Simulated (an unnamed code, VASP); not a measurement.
# Re2P: results and run times by method

The system is a crystal of composition Re2P. A relaxation of cell and atoms at the r²SCAN level (3 atoms, 14×14×14 k mesh) needed 20 min in VASP, with 1 MPI rank on an Intel Xeon.

Starting cell: 3 atoms, space group Fm-3m, edges of 4.073 Å, angles of 60°, 15.93 Å³ per atom. Relaxation of cell and atoms, run with VASP 6.6.1. Settings: plane waves to 660 eV with PAW (P, Re); a 14×14×14 k mesh; no spin polarisation. r²SCAN took 20 min with 1 MPI rank on an Intel Xeon. Result: relaxed volume 14.76 Å³/atom, no gap.

The time of r²SCAN includes a first relaxation with PBE, which took 3.3 min.

Starting cell: 3 atoms, space group Fm-3m, edges of 3.990 Å, angles of 60°, 14.98 Å³ per atom. Relaxation of cell and atoms, computed with the unnamed code. Settings: plane waves to 420 eV with PAW; a 14×14×14 k mesh; no spin polarisation; PBE. Result: relaxed volume 14.97 Å³/atom, no gap.

Each step of the r²SCAN run was launched with `mpirun -np 1 vasp_std > vasp.out`.

Each time is the wall time of a single run on a shared host, where other jobs can slow it. The unnamed code was a development build of December 2026. Results belong to these settings; their convergence is not shown here.
